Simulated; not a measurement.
# What LDA and CCSD(T) cost for CH3CuF3OP

CH3CuF3OP (SMILES C[O][Cu-][P+](F)(F)F) has 10 atoms, and is taken here as neutral and with spin multiplicity 1. A run at the CCSD(T)/def2-SVP level (134 basis functions) finished in 32 s, on 4 threads of an Arm Neoverse V2. Every run below took under a minute.

Neighbour distances include: Cu–P 2.09 Å, Cu–O 1.76 Å, P–F 1.55 Å, C–O 1.39 Å. Single points, computed with an electronic-structure code. Each one ran with 4 threads of an Arm Neoverse V2.

| Method | Basis | Energy (hartree) | Correlation energy (hartree) | HOMO–LUMO gap (eV) | Dipole (D) | Wall time | Notes |
| --- | --- | --- | --- | --- | --- | --- | --- |
| LDA | def2-TZVPP (303 functions) | −2390.08346 | – | 2.76 | – | 2.5 s |  |
| revPBE-D4 | def2-TZVPP (303 functions) | −2396.59405 | – | 2.88 | – | 4.0 s |  |
| B97M-V | def2-TZVPP (303 functions) | −2396.31830 | – | 3.18 | – | 19 s |  |
| r²SCAN-D4 | def2-TZVPP (303 functions) | −2396.66773 | – | 3.19 | 2.87 | 10 s | also forces |
| HSE06-D4 | def2-TZVPP (303 functions) | −2396.06285 | – | 4.08 | – | 8.0 s |  |
| PBE0-D4 | def2-TZVPP (303 functions) | −2396.09032 | – | 4.85 | – | 8.0 s |  |
| r²SCAN0-D4 | def2-TZVPP (303 functions) | −2396.53944 | – | 5.11 | – | 13 s |  |
| PBE-QIDH | def2-TZVPP (303 functions) | −2395.69686 | – | – | – | 13 s | 19 frozen orbitals |
| MP2 | def2-TZVPP (303 functions) | −2394.62818 | −1.86920 | – | – | 9.0 s | 19 frozen orbitals |
| RPA@PBE | def2-TZVPP (303 functions) | −2395.29085 | −2.67110 | – | – | 20 s | 19 frozen orbitals |
| CCSD(T) | def2-SVP (134 functions) | −2393.21425 | −1.36471 | – | – | 32 s | 19 frozen orbitals |

On like hardware and at like settings, PBE-QIDH/def2-TZVPP took about 5.2 times as long as LDA/def2-TZVPP, MP2/def2-TZVPP about 3.6 times and RPA@PBE/def2-TZVPP about 7.8 times. No ratio to LDA/def2-TZVPP is drawn for r²SCAN-D4/def2-TZVPP or CCSD(T)/def2-SVP, since the runs differ in settings.

The CCSD(T)/def2-SVP run was launched with `dft run in.yaml --threads 4 --pin off --events-out ev --progress --plain --max-ram 11315MiB`.

Times are wall-clock times, each measured once on a shared host, where other jobs can slow it. The program was a development build of December 2026, and later builds may differ in speed. Unless noted, its times include a search for a lower state from other starts. Results belong to these settings; their convergence is not shown here.
